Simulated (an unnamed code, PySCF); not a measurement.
# What MP2 cost for SnNH2F2

SnNH2F2 (SMILES [NH2][Sn]([F])[F]) has 6 atoms, and is taken here as neutral and with spin multiplicity 2. A run at the MP2/CRENBL level (88 basis functions) took 2.2 s in PySCF, on 1 thread of an Intel Xeon Platinum 8488C (Sapphire Rapids).

Neighbour distances at the start: Sn–F 1.97 Å, Sn–N 2.13 Å, N–H 1.03 Å. Geometry optimisation, run with the unnamed code. Settings: def2-TZVP (155 functions); unrestricted; core potential; PBE0-D4. Result: energy −469.86732 hartree, dipole 4.75 D.

Another geometry was used too. Neighbour distances: Sn–F 1.90 Å, Sn–N 1.98 Å, N–H 1.00 Å. Single point, computed with PySCF 2.14.0. Settings: CRENBL (88 functions); unrestricted; density fitting; core potential. MP2 took 2.2 s on 1 thread of an Intel Xeon Platinum 8488C (Sapphire Rapids). Result: energy −127.44963 hartree, correlation energy −0.60331 hartree.

The MP2/CRENBL run was launched with `OMP_NUM_THREADS=1 python run.py`.

Each time is the wall time of a single run on a shared host, where other jobs can slow it. The unnamed code was a development build of December 2026. Results belong to these settings; their convergence is not shown here.
